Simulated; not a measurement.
# Timings for CH8N2Si2: LDA, CCSD(T) and more

CH8N2Si2 (SMILES [SiH3]N=CN[SiH3]) has 13 atoms, and is taken here as neutral and with spin multiplicity 1. A run at the CCSD(T)/def2-TZVPP level (289 basis functions) took 2.5 min, on 4 threads of an Intel Xeon 6975P-C (Granite Rapids).

Neighbour distances include: Si–N 1.70 to 1.75 Å, C–N 1.26 to 1.37 Å, Si–H 1.48 to 1.50 Å, N–H 1.01 Å. Single points, run with an electronic-structure code. Each one ran with 4 threads of an Intel Xeon 6975P-C (Granite Rapids).

| Method | Basis | Energy (hartree) | Correlation energy (hartree) | HOMO–LUMO gap (eV) | Dipole (D) | Wall time | Notes |
| --- | --- | --- | --- | --- | --- | --- | --- |
| LDA | def2-TZVPP (289 functions) | −727.88346 | – | 4.25 | – | 1.1 s |  |
| BLYP-D4 | def2-TZVPP (289 functions) | −731.46558 | – | 4.39 | – | 1.7 s |  |
| B97M-V | def2-TZVPP (289 functions) | −731.33999 | – | 5.05 | – | 4.5 s |  |
| r²SCAN-D4 | def2-TZVPP (289 functions) | −731.36777 | – | 4.85 | 3.16 | 2.9 s | also forces |
| HSE06-D4 | def2-TZVPP (289 functions) | −731.06592 | – | 5.92 | – | 2.5 s |  |
| PBE0-D4 | def2-TZVPP (289 functions) | −731.08811 | – | 6.70 | – | 2.1 s |  |
| r²SCAN0-D4 | def2-TZVPP (289 functions) | −731.34072 | – | 7.03 | – | 3.5 s |  |
| B2PLYP | def2-TZVPP (289 functions) | −731.13960 | – | – | – | 4.0 s | 13 frozen orbitals |
| MP2 | def2-QZVPP (551 functions) | −730.30372 | −0.87929 | – | – | 17 s | 13 frozen orbitals |
| RPA@PBE | def2-TZVPP (289 functions) | −730.74067 | −1.41428 | – | – | 3.8 s | 13 frozen orbitals |
| CCSD(T) | def2-TZVPP (289 functions) | −730.30860 | −0.90989 | – | – | 2.5 min | 13 frozen orbitals |

At the same numerical settings on the same kind of machine, B2PLYP/def2-TZVPP took about 3.4 times as long as LDA/def2-TZVPP, RPA@PBE/def2-TZVPP about 3.3 times and CCSD(T)/def2-TZVPP about 130 times. No ratio to LDA/def2-TZVPP is drawn for r²SCAN-D4/def2-TZVPP or MP2/def2-QZVPP, since the runs differ in settings.

The CCSD(T)/def2-TZVPP run was launched with `dft run in.yaml --threads 4 --pin off --events-out ev --progress --plain --max-ram 10444MiB`.

Each time is the wall time of a single run on a host shared with other jobs, which makes it rough. The times of the program are those of a development build of December 2026. Unless noted, its times include a search for a lower state from other starts. Results belong to these settings; their convergence is not shown here.
